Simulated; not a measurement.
# The cost of calculations on Hf2O3

The system is a crystal of composition Hf2O3. A run at the r²SCAN level (10 atoms, 6×6×6 k mesh) finished in 14 s, on 1 thread of an Intel Xeon 6975P-C (Granite Rapids). Every run below took under a minute.

Cell: 10 atoms, space group Pn-3m, edges of 5.044 Å, angles of 90°, 12.83 Å³ per atom. Single points with forces and stress, run with an electronic-structure code. Settings: no spin polarisation. Each run used 1 thread of an Intel Xeon 6975P-C (Granite Rapids).
- PBE (plane waves to 420 eV with PAW; 4×4×4 mesh): 3.5 s; no gap, pressure 0.0 GPa
- r²SCAN (plane waves to 500 eV with PAW; 6×6×6 mesh): 14 s; no gap, pressure −4.7 GPa

No ratio is drawn from the two times, since the runs differ in settings.

The r²SCAN run was launched with `dft run input.yaml --threads 1 --pin off --max-ram 2560MiB --backend cpu --events-out ev --progress --plain --runs-dir out`.

Times are wall-clock times, each measured once on a host shared with other jobs, which makes it rough. The program was a development build of December 2026, and later builds may differ in speed. Results belong to these settings; their convergence is not shown here.
